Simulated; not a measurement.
# The cost of calculations on W17HSe36

The system is a supercell of composition W17HSe36. A run at the HSE06 level (54 atoms, 1×1×1 shifted k mesh) took 2.3 min, on one NVIDIA H100 GPU and 2 threads of an AMD EPYC 7R13 (Zen 3), building on an earlier run. Every run below took under five minutes.

Cell: 54 atoms, edges of 9.750, 9.750 and 12.826 Å, angles of 90°, 90° and 120°, 19.55 Å³ per atom. Single points with forces, run with an electronic-structure code. Settings: a 1×1×1 shifted k mesh; spin-polarised; total moment held. Hardware for each run: one NVIDIA H100 GPU and 2 threads of an AMD EPYC 7R13 (Zen 3).
- PBE (plane waves to 550 eV with PAW (an earlier set)): 3.9 s; gap 0.17 eV, largest force 0.027 eV/Å, net moment 1.00 μB
- r²SCAN (plane waves to 500 eV with PAW (an earlier set)): 21 s; gap 0.29 eV, largest force 0.420 eV/Å, net moment 1.00 μB
- HSE06 (plane waves to 420 eV with PAW (an earlier set); started from an earlier run; also populations, field gradients and analysis of states): 2.3 min; largest force 0.607 eV/Å

No ratio to PBE is drawn for r²SCAN or HSE06, since the runs differ in settings. At one k point in this cell, the results of HSE06 may be off.

Times are wall-clock times, each measured once on a host shared with other jobs, which makes it rough. Other jobs may have used the GPU too. The program was a development build of December 2026, and later builds may differ in speed. With spin, its times can include a search for a lower state. Gaps lie between the cell's highest filled and lowest empty level on the k mesh. The 1×1×1 mesh is coarse, and a denser one would cost more. Some runs may not have reached the lowest state. Results belong to these settings; their convergence is not shown here.
